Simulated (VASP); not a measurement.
Zn8SeF15 at 2 levels of theory: results, times and hardware

The system is a supercell of composition Zn8SeF15 with a charge of −1 per cell. A run at the r²SCAN level (24 atoms, 3×3×3 k mesh) took 5.9 min in VASP, on one NVIDIA H100 GPU and 1 MPI rank on an Intel Xeon Platinum 8481C (Sapphire Rapids).

Cell: 24 atoms, edges of 7.645, 6.954 and 7.342 Å, angles of 64.6°, 55.3° and 60.2°, 11.35 Å³ per atom. Single points with forces and stress, run with VASP 6.6.1. Settings: plane waves to 520 eV with PAW (F, Se, Zn); a 3×3×3 k mesh; no spin polarisation.

Method  Largest force (eV/Å)  Wall time  Hardware                                                                   Notes
PBE     0.075                 10 min     1 MPI rank, Intel Xeon 6975P-C (Granite Rapids)                            also fields on a grid
r²SCAN  0.132                 5.9 min    1 × NVIDIA H100 + 1 MPI rank, Intel Xeon Platinum 8481C (Sapphire Rapids)  also field gradients

No cost ratio is given, since the runs differ in hardware and settings. The time of r²SCAN includes a first step with PBE, which took 89 s.

Each step of the r²SCAN run was launched with:
    mpirun -np 1 vasp_std > vasp.out

Each time is the wall time of a single run on a shared host, where other jobs can slow it. Results belong to these settings; their convergence is not shown here.
